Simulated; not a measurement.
# Timings for BPNH6OF: revPBE and B3LYP

BPNH6OF has 11 atoms, and is taken here as neutral and with spin multiplicity 1. A geometry optimisation at the B3LYP-D4/cc-pVDZ level (104 basis functions) finished in 22 s, on 2 threads of an Intel Xeon 6975P-C (Granite Rapids).

Neighbour distances at the start include: B–F 1.35 Å, B–O 1.37 Å, B–N 1.40 Å, P–H 1.43 to 1.44 Å. No bond of normal length joins BNH3OF and PH3, which come within 2.13 Å. Geometry optimisation, computed with an electronic-structure code. Settings: cc-pVDZ (104 functions). B3LYP-D4 took 22 s on 2 threads of an Intel Xeon 6975P-C (Granite Rapids). Result: energy −599.82123 hartree, dipole 0.78 D.

Neighbour distances at the start include: B–F 1.35 Å, B–O 1.38 Å, B–N 1.42 Å, P–H 1.43 to 1.45 Å. No bond of normal length joins BNH3OF and PH3, which come within 2.13 Å. Geometry optimisation, run with an electronic-structure code. Settings: def2-SVP (104 functions). revPBE took 87 s on 2 threads of an AMD EPYC 7R43 (Zen 3). Result: energy −599.32559 hartree, dipole 0.81 D.

The B3LYP-D4/cc-pVDZ run was launched with `dft run input.yaml --threads 2 --pin off --max-ram 3072MiB --backend cpu --events-out ev --progress --plain --runs-dir out`.

Each time is the wall time of a single run on a host shared with other jobs, which makes it rough. The program was a development build of December 2026, and later builds may differ in speed. Unless noted, its times include a search for a lower state from other starts. The results hold for the settings shown, and need not be converged.
